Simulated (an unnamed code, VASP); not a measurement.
# How long does r²SCAN take for CeRhSb?

The system is a crystal of composition CeRhSb. A relaxation of cell and atoms at the r²SCAN level (12 atoms, 3×5×3 k mesh) took 10 min in the unnamed code, on 2 threads of an Intel Xeon Platinum 8259CL (Cascade Lake), building on an earlier run.

Starting cell: 12 atoms, space group Pnma, edges of 7.460, 4.648 and 7.917 Å, angles of 90°, 22.88 Å³ per atom. Relaxation of cell and atoms, run with the unnamed code. Further output: DOS, Bader charges, populations and fields on a grid. Settings: plane waves to 500 eV with PAW; a 3×5×3 k mesh; no spin polarisation; started from an earlier run. r²SCAN took 10 min on 2 threads of an Intel Xeon Platinum 8259CL (Cascade Lake). Result: relaxed volume 22.18 Å³/atom, gap 0.02 eV.

Another cell: 12 atoms, space group Pnma, edges of 7.422, 4.625 and 7.877 Å, angles of 90°, 22.53 Å³ per atom. Single point with forces, stress and populations, run with VASP 6.6.1. Settings: plane waves to 500 eV with PAW (Ce, Rh_pv, Sb); a 3×5×3 k mesh; spin-polarised; PBE. Result: no gap, pressure −0.8 GPa, largest force 0.260 eV/Å, net moment 1.24 μB.

The r²SCAN run was launched with `dft run input.yaml --threads 2 --pin off --max-ram 3584MiB --backend cpu --events-out ev --progress --plain --runs-dir out`.

Times are wall-clock times, each measured once on a shared host, where other jobs can slow it. The unnamed code was a development build of December 2026, and later builds may differ in speed. Gaps are read on the k mesh, which can miss the band edges. Some runs may not have reached the lowest state. The results hold for the settings shown, and need not be converged.
